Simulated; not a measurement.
# FeAu: results and run times by method

The system is a crystal of composition FeAu. A relaxation of cell and atoms at the r²SCAN level (2 atoms, 11×11×11 k mesh) took 1.8 min, on 2 threads of an Arm Neoverse V2. Every run below took under five minutes.

Starting cell: 2 atoms, space group R-3m, edges of 4.757 Å, angles of 34.5°, 15.43 Å³ per atom. Relaxations of cell and atoms, run with an electronic-structure code. Settings: an 11×11×11 k mesh; spin-polarised. Each run used 2 threads of an Arm Neoverse V2.

| Method | Basis | Relaxed volume (Å³/atom) | Gap (eV) | Net moment (μB) | Wall time | Notes |
| --- | --- | --- | --- | --- | --- | --- |
| PBE | PAW, 420 eV | 15.33 | none | 2.91 | 40 s |  |
| PBEsol | PAW, 420 eV | 14.56 | none | 2.85 | 41 s |  |
| r²SCAN | PAW, 500 eV | 15.13 | none | 3.06 | 1.8 min | also fields on a grid |

No ratio to PBE is drawn for r²SCAN, since the runs differ in settings.

The r²SCAN run was launched with `dft run input.yaml --threads 2 --pin off --max-ram 5632MiB --backend cpu --events-out ev --progress --plain --runs-dir out`.

Times are wall-clock times, each measured once on a host shared with other jobs, which makes it rough. The times of the program are those of a development build of December 2026. With spin, its times can include a search for a lower state. Some runs may not have reached the lowest state. Results belong to these settings; their convergence is not shown here.
